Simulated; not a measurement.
# How long does HSE06 take for ZnGa32As32?

The system is a supercell of composition ZnGa32As32 with a charge of −1 per cell. A run at the HSE06 level (65 atoms, 1×1×1 shifted k mesh) needed 85 s, on one NVIDIA GB200 GPU and 8 threads of an Arm Neoverse V2. Every run below took under five minutes.

Cell: 65 atoms, edges of 11.320 Å, angles of 90°, 22.32 Å³ per atom. Single point with forces, populations and analysis of states, run with an electronic-structure code. Settings: plane waves to 420 eV with PAW; a 1×1×1 shifted k mesh; spin-polarised; symmetry off. HSE06 took 85 s on one NVIDIA GB200 GPU and 8 threads of an Arm Neoverse V2. Result: largest force 0.069 eV/Å.

At one k point in this cell, the results of HSE06 may be off.

Starting cell: 65 atoms, edges of 11.320 Å, angles of 90°, 22.32 Å³ per atom. Its atoms' positions may differ from those above. Relaxation of the atoms, computed with an electronic-structure code. Further output: populations. Settings: plane waves to 420 eV with PAW; a 1×1×1 shifted k mesh; spin-polarised; symmetry off. PBEsol took 7.0 s on one NVIDIA GB200 GPU and 8 threads of an Arm Neoverse V2. Result: gap 0.05 eV, net moment 0.83 μB.

The HSE06 run was launched with `dft run in.yaml --threads 8 --pin off --max-ram 118750MiB --runs-dir r --events-out ev --progress --plain --backend cuda --devices 0, --max-vram 170GiB`.

Each time is the wall time of a single run on a host shared with other jobs, which makes it rough. Other jobs may have used the GPU too. The program was a development build of December 2026, and later builds may differ in speed. With spin, its times can include a search for a lower state. Gaps lie between the cell's highest filled and lowest empty level on the k mesh. Results belong to these settings; their convergence is not shown here.
